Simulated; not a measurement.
# The cost of calculations on Fe2B

The system is a crystal of composition Fe2B. A run at the r²SCAN level (6 atoms, 7×7×7 k mesh) needed 16 s, on 2 threads of an Arm Neoverse V2. Every run below took under a minute.

Cell: 6 atoms, space group I-42m, edges of 4.182 Å, angles of 104.9°, 104.9° and 119.1°, 9.18 Å³ per atom. Single points with forces and stress, run with an electronic-structure code. Settings: no spin polarisation. Hardware for each run: 2 threads of an Arm Neoverse V2.

| Method | Basis | k mesh | Gap (eV) | Pressure (GPa) | Largest force (eV/Å) | Wall time | Notes |
| --- | --- | --- | --- | --- | --- | --- | --- |
| PBE+U | PAW, 420 eV | 6×6×6 | none | 105.6 | 14.611 | 7.0 s | U = 5.3 eV on Fe |
| r²SCAN | PAW (an earlier set), 500 eV | 7×7×7 | none | 98.6 | 14.670 | 16 s |  |

No ratio is drawn from the two times, since the runs differ in settings. The forces show that the atoms are well away from equilibrium.

The r²SCAN run was launched with `dft run input.yaml --threads 2 --pin off --max-ram 5632MiB --backend cpu --events-out ev --progress --plain --runs-dir out`.

Times are wall-clock times, each measured once on a host shared with other jobs, which makes it rough. The times of the program are those of a development build of December 2026. Results belong to these settings; their convergence is not shown here.
